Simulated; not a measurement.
# The cost of calculations on Hg2H3F

The system is a crystal of composition Hg2H3F. A run at the HSE06 level (6 atoms, 4×4×4 k mesh) took 11 min, on 1 thread of an Intel Xeon Platinum 8488C (Sapphire Rapids).

Cell: 6 atoms, space group P4mm, edges of 4.195, 4.195 and 7.626 Å, angles of 90°, 22.37 Å³ per atom. Single points, run with an electronic-structure code. Settings: plane waves to 420 eV with PAW; no spin polarisation. Hardware for each run: 1 thread of an Intel Xeon Platinum 8488C (Sapphire Rapids).

| Method | k mesh | Gap (eV) | Pressure (GPa) | Largest force (eV/Å) | Wall time | Notes |
| --- | --- | --- | --- | --- | --- | --- |
| PBE | 6×6×4 | 2.55 | – | – | 12 s | started from an earlier run; also analysis of states |
| PBEsol | 6×6×4 | 2.48 | −0.9 | 0.359 | 1.7 min | also forces, stress, bands on a path, DOS, Bader charges, populations and fields on a grid |
| HSE06 | 4×4×4 | 2.90 | −0.3 | 0.790 | 11 min | also forces, stress, bands on a path, DOS, populations and fields on a grid |

No ratio to PBE is drawn for HSE06, since the runs differ in settings.

The HSE06 run was launched with `dft run input.yaml --threads 1 --pin off --max-ram 2560MiB --backend cpu --events-out ev --progress --plain --runs-dir out`.

Each time is the wall time of a single run on a host shared with other jobs, which makes it rough. The program was a development build of December 2026, and later builds may differ in speed. Gaps are read on the k mesh, which can miss the band edges. The results hold for the settings shown, and need not be converged.
